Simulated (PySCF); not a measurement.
# CH2BrFO2Si at 2 levels of theory: results, times and hardware

The system is CH2BrFO2Si in a periodic box. A run at the G₀W₀@PBE0 level (8 atoms, 1×1×1 k mesh) took 54 s in PySCF, on 2 threads of an Intel Xeon at 2.7 GHz, building on an earlier run. Every run below took under five minutes.

Cell: 8 atoms, edges of 13.000 Å, angles of 90°. Single points, computed with PySCF 2.14.0. Settings: Gaussian basis def2-svp (all-electron); a 1×1×1 k mesh; no spin polarisation; integrals read from an earlier run. Hardware for each run: 2 threads of an Intel Xeon at 2.7 GHz.

| Method | Gap (eV) | Correlation energy (eV/atom) | Wall time | Notes |
| --- | --- | --- | --- | --- |
| RPA@PBE | – | −4.941 | 75 s | 18 frozen bands; time includes a second solve with a finite-size correction |
| G₀W₀@PBE0 | 12.80 | – | 54 s | 18 frozen bands |

No ratio is drawn from the two times, because of a start from an earlier run. The 12.80 eV of G₀W₀@PBE0 is a quasiparticle gap; its starting point has 8.19 eV.

The G₀W₀@PBE0 run was launched with `OMP_NUM_THREADS=2 python -u run.py > log`.

Each time is the wall time of a single run on a shared host, where other jobs can slow it. Gaps lie between the cell's highest filled and lowest empty level on the k mesh. The results hold for the settings shown, and need not be converged.
